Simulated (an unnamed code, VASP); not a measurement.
# Timings for Mg3PbS: r²SCAN

The system is a crystal of composition Mg3PbS. A relaxation of cell and atoms at the r²SCAN level (5 atoms, 4×4×4 k mesh) finished in 30 s in the unnamed code, on 1 thread of an Arm Neoverse V1.

Starting cell: 5 atoms, space group Pm-3m, edges of 4.539 Å, angles of 90°, 18.71 Å³ per atom. Relaxation of cell and atoms, run with the unnamed code. Settings: plane waves to 500 eV with PAW; a 4×4×4 k mesh; no spin polarisation. r²SCAN took 30 s on 1 thread of an Arm Neoverse V1. Result: relaxed volume 22.64 Å³/atom, no gap.

Another cell: 5 atoms, space group Pm-3m, edges of 4.826 Å, angles of 90°, 22.48 Å³ per atom. Single point, run with VASP 6.6.1. Settings: plane waves to 600 eV with PAW (Mg, Pb_d, S); a 4×4×4 k mesh; no spin polarisation; PBEsol. Result: gap 0.05 eV, pressure 0.2 GPa.

The r²SCAN run was launched with `dft run input.yaml --threads 1 --pin off --max-ram 2560MiB --backend cpu --events-out ev --progress --plain --runs-dir out`.

Each time is the wall time of a single run on a host shared with other jobs, which makes it rough. The times of the unnamed code are those of a development build of December 2026. Gaps are read on the k mesh, which can miss the band edges. Results belong to these settings; their convergence is not shown here.
